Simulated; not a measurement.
# Timings for Al3BiP2: PBE and r²SCAN

The system is a crystal of composition Al3BiP2. A run at the r²SCAN level (6 atoms, 10×10×10 k mesh) needed 2.3 min, on 1 thread of an Arm Neoverse N1.

Starting cell: 6 atoms, space group Immm, edges of 6.770 Å, angles of 149°, 132° and 58.2°, 19.64 Å³ per atom. Relaxation of cell and atoms, run with an electronic-structure code. Settings: plane waves to 420 eV with PAW; a 10×10×10 k mesh; no spin polarisation. PBE took 4.6 min on 1 thread of an Arm Neoverse N1. Result: relaxed volume 19.61 Å³/atom, no gap.

Another cell: 6 atoms, space group Immm, edges of 6.785 Å, angles of 149.1°, 132.3° and 57.9°, 19.61 Å³ per atom. Single point with forces and stress, computed with an electronic-structure code. Settings: plane waves to 500 eV with PAW; a 10×10×10 k mesh; no spin polarisation. r²SCAN took 2.3 min on 1 thread of an Arm Neoverse N1. Result: no gap, pressure −1.3 GPa, largest force 0.167 eV/Å.

The r²SCAN run was launched with `dft run input.yaml --threads 1 --pin off --max-ram 2560MiB --backend cpu --events-out ev --progress --plain --runs-dir out`.

Each time is the wall time of a single run on a shared host, where other jobs can slow it. The times of the program are those of a development build of December 2026. Results belong to these settings; their convergence is not shown here.
